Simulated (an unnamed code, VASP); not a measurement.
# What r²SCAN cost for SrAuI3

The system is a crystal of composition SrAuI3. A relaxation of cell and atoms at the r²SCAN+rVV10 level (5 atoms, 4×4×4 k mesh) needed 28 s in the unnamed code, on 2 threads of an AMD EPYC 7R13 (Zen 3).

Starting cell: 5 atoms, space group Pm-3m, edges of 5.638 Å, angles of 90°, 35.84 Å³ per atom. Relaxation of cell and atoms, computed with the unnamed code. Settings: plane waves to 500 eV with PAW; a 4×4×4 k mesh; no spin polarisation. r²SCAN+rVV10 took 28 s on 2 threads of an AMD EPYC 7R13 (Zen 3). Result: relaxed volume 36.83 Å³/atom, no gap.

The cell is the same as at the start above. Single point, computed with VASP 6.6.1. Settings: plane waves to 500 eV with PAW (Au, I, Sr_sv); a 4×4×4 k mesh; no spin polarisation; PBEsol, with 1 MPI rank on an Intel Xeon. Result: no gap, pressure −0.1 GPa.

The r²SCAN+rVV10 run was launched with `dft run input.yaml --threads 2 --pin off --max-ram 20275MiB --backend cpu --events-out ev --progress --plain --runs-dir out`.

Each time is the wall time of a single run on a shared host, where other jobs can slow it. The unnamed code was a development build of December 2026, and later builds may differ in speed. The results hold for the settings shown, and need not be converged.
